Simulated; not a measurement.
# SiH3Se3Cl: results and run times by method

SiH3Se3Cl has 8 atoms, and is taken here with a charge of −1 and with spin multiplicity 2. A run at the B2PLYP/6-31G* level (138 basis functions) finished in 41 s, on 4 threads of an AMD EPYC 7R43 (Zen 3). Every run below took under a minute.

Neighbour distances: Si–Se 2.27 Å, Si–Cl 2.07 Å, Se–H 1.47 Å. Single point, computed with an electronic-structure code. Settings: def2-SVPD (198 functions); unrestricted; no search from other starts. PBE0 took 14 s on 2 threads of an Arm Neoverse V2. Result: energy −7954.07526 hartree.

Another geometry was used too. Neighbour distances: Si–Se 2.26 to 2.27 Å, Si–Cl 2.05 Å, Se–H 1.47 Å. Single point with forces, computed with an electronic-structure code. Settings: 6-31G* (138 functions); unrestricted; density fitting. B2PLYP (37 frozen orbitals) took 41 s on 4 threads of an AMD EPYC 7R43 (Zen 3). Result: energy −7953.90965 hartree.

The B2PLYP/6-31G* run was launched with `dft run in.yaml --threads 4 --pin off --events-out ev --progress --plain --max-ram 11315MiB`.

Times are wall-clock times, each measured once on a host shared with other jobs, which makes it rough. The times of the program are those of a development build of December 2026. Unless noted, its times include a search for a lower state from other starts. Results belong to these settings; their convergence is not shown here.
